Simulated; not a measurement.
# Au2S at 3 levels of theory: results, times and hardware

Au2S has 3 atoms, and is taken here with a charge of −1 and with spin multiplicity 2. A run at the PBE0-D4/def2-TZVPD level (132 basis functions) took 10 s, on 4 threads of an Arm Neoverse V1.

Neighbour distances: Au–Au 3.23 Å, Au–S 2.23 Å. Single points, run with an electronic-structure code. Settings: def2-TZVPD (132 functions); unrestricted; core potential. Each one ran with 4 threads of an Arm Neoverse V1.

| Method | Energy (hartree) | Wall time | Notes |
| --- | --- | --- | --- |
| PBE-D4 | −669.70244 | 2.5 s | no search from other starts; started from an earlier run |
| r²SCAN-D4 | −669.86896 | 6.5 s | no search from other starts; started from an earlier run |
| PBE0-D4 | −669.62397 | 10 s |  |

No ratio to PBE-D4 is drawn for r²SCAN-D4 or PBE0-D4, because of different settings or a start from an earlier run. The highest filled level lies above zero in at least one run, where the extra charge is then held only by the finite basis.

The PBE0-D4 run was launched with `dft run in.yaml --threads 4 --pin off --events-out ev --progress --plain --max-ram 3916MiB`.

Times are wall-clock times, each measured once on a host shared with other jobs, which makes it rough. The times of the program are those of a development build of December 2026. Unless noted, its times include a search for a lower state from other starts. The results hold for the settings shown, and need not be converged.
